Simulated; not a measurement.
# C4H10OSe: results and run times by method

C4H10OSe (SMILES COCC[Se]C) has 16 atoms, and is taken here as neutral and with spin multiplicity 1. A run at the CCSD(T)/def2-SVP level (152 basis functions) took 51 s, on 4 threads of an Arm Neoverse V1.

Neighbour distances: C–Se 1.96 to 1.97 Å, C–O 1.40 to 1.41 Å, C–C 1.52 Å, C–H 1.10 to 1.11 Å. Single points, run with an electronic-structure code. Hardware for each run: 4 threads of an Arm Neoverse V1.
- MP2 (def2-TZVPP, 343 functions; 14 frozen orbitals): 12 s; energy −2633.28342 hartree, correlation energy −1.21531 hartree
- CCSD(T) (def2-SVP, 152 functions; 14 frozen orbitals): 51 s; energy −2632.59318 hartree, correlation energy −1.08823 hartree

No ratio is drawn from the two times, since the runs differ in settings.

Another geometry was used too. Neighbour distances: C–Se 1.95 to 1.97 Å, C–O 1.40 to 1.41 Å, C–C 1.51 Å, C–H 1.08 to 1.10 Å. Single point, computed with an electronic-structure code. Settings: def2-SVP (152 functions); no search from other starts. r²SCAN-D4 took 2.2 s on 4 threads of an Arm Neoverse V1. Result: energy −2634.58735 hartree.

The CCSD(T)/def2-SVP run was launched with `dft run input.yaml --threads 4 --pin off --max-ram 7830MiB --events-out events.jsonl --progress --plain --runs-dir runs`.

Times are wall-clock times, each measured once on a host shared with other jobs, which makes it rough. The times of the program are those of a development build of December 2026. Unless noted, its times include a search for a lower state from other starts. Results belong to these settings; their convergence is not shown here.
